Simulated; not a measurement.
# Si3NH8F at 12 levels of theory: results, times and hardware

Si3NH8F (SMILES N[Si](F)([SiH3])[SiH3]) has 13 atoms, and is taken here as neutral and with spin multiplicity 1. A run at the CCSD(T)/def2-TZVPP level (300 basis functions) needed 4.3 min, on 4 threads of an Arm Neoverse V2.

Neighbour distances include: Si–Si 2.34 Å, Si–F 1.62 Å, Si–N 1.71 Å, Si–H 1.49 Å. Single points, computed with an electronic-structure code. Each one ran with 4 threads of an Arm Neoverse V2.

| Method | Basis | Energy (hartree) | Correlation energy (hartree) | HOMO–LUMO gap (eV) | Dipole (D) | Wall time | Notes |
| --- | --- | --- | --- | --- | --- | --- | --- |
| LDA | def2-TZVPP (300 functions) | −1023.44925 | – | 5.03 | – | 1.5 s |  |
| BLYP-D4 | def2-TZVPP (300 functions) | −1028.04743 | – | 5.17 | – | 2.4 s |  |
| B97M-V | def2-TZVPP (300 functions) | −1027.80647 | – | 5.45 | – | 12 s |  |
| r²SCAN-D4 | def2-TZVPP (300 functions) | −1027.92184 | – | 5.58 | 1.88 | 5.5 s | also forces |
| CAM-B3LYP-D4 | def2-TZVPP (300 functions) | −1028.05301 | – | 9.35 | – | 4.4 s |  |
| HSE06-D4 | def2-TZVPP (300 functions) | −1027.52389 | – | 6.27 | – | 4.0 s |  |
| PBE0-D4 | def2-TZVPP (300 functions) | −1027.55193 | – | 7.03 | – | 3.8 s |  |
| B2PLYP | def2-TZVPP (300 functions) | −1027.60745 | – | – | – | 6.5 s | 17 frozen orbitals |
| MP2 | def2-QZVPP (564 functions) | −1026.48141 | −0.90671 | – | – | 27 s | 17 frozen orbitals |
| RPA@PBE | def2-TZVPP (300 functions) | −1026.91734 | −1.45362 | – | – | 6.0 s | 17 frozen orbitals |
| CCSD(T) | def2-TZVPP (300 functions) | −1026.47239 | −0.93253 | – | – | 4.3 min | 17 frozen orbitals |

At the same numerical settings on the same kind of machine, B2PLYP/def2-TZVPP took about 4.3 times as long as LDA/def2-TZVPP, RPA@PBE/def2-TZVPP about 4.0 times and CCSD(T)/def2-TZVPP about 170 times. No ratio to LDA/def2-TZVPP is drawn for r²SCAN-D4/def2-TZVPP or MP2/def2-QZVPP, since the runs differ in settings.

Another geometry was used too. Neighbour distances include: Si–Si 2.34 Å, Si–F 1.62 Å, Si–N 1.70 Å, Si–H 1.49 Å. The geometry need not be a minimum. Single points, computed with an electronic-structure code.

| Method | Basis | Energy (hartree) | Correlation energy (hartree) | Wall time | Hardware | Notes |
| --- | --- | --- | --- | --- | --- | --- |
| PBE-D4 | def2-TZVPP (300 functions) | −1027.45822 | – | 2.1 s | 4 threads, AMD EPYC 7R13 (Zen 3) |  |
| MP2 | def2-QZVPP (564 functions) | −1026.48142 | −0.90671 | 3.6 s | 1 × NVIDIA H100 + 4 threads, AMD EPYC 7R13 (Zen 3) | 17 frozen orbitals |
| CCSD(T) | def2-TZVPP (300 functions) | −1026.47239 | −0.93252 | 3.8 s | 1 × NVIDIA H100 + 4 threads, AMD EPYC 7R13 (Zen 3) | 17 frozen orbitals |

No ratio to PBE-D4/def2-TZVPP is drawn for MP2/def2-QZVPP or CCSD(T)/def2-TZVPP, since the runs differ in hardware or settings.

Neighbour distances at the start include: Si–Si 2.35 Å, Si–F 1.62 Å, Si–N 1.70 Å, Si–H 1.49 Å. Geometry optimisation, run with an electronic-structure code. Settings: def2-TZVP (221 functions). PBE0-D4 took 19 s on one NVIDIA H100 GPU and 4 threads of an AMD EPYC 7R13 (Zen 3). Result: energy −1027.54903 hartree, dipole 1.88 D.

The CCSD(T)/def2-TZVPP (CPU) run was launched with `dft run in.yaml --threads 4 --pin off --events-out ev --progress --plain --max-ram 10444MiB`.

Each time is the wall time of a single run on a shared host, where other jobs can slow it. Other jobs may have used the GPU too. The times of the program are those of a development build of December 2026. Unless noted, its times include a search for a lower state from other starts. Results belong to these settings; their convergence is not shown here.
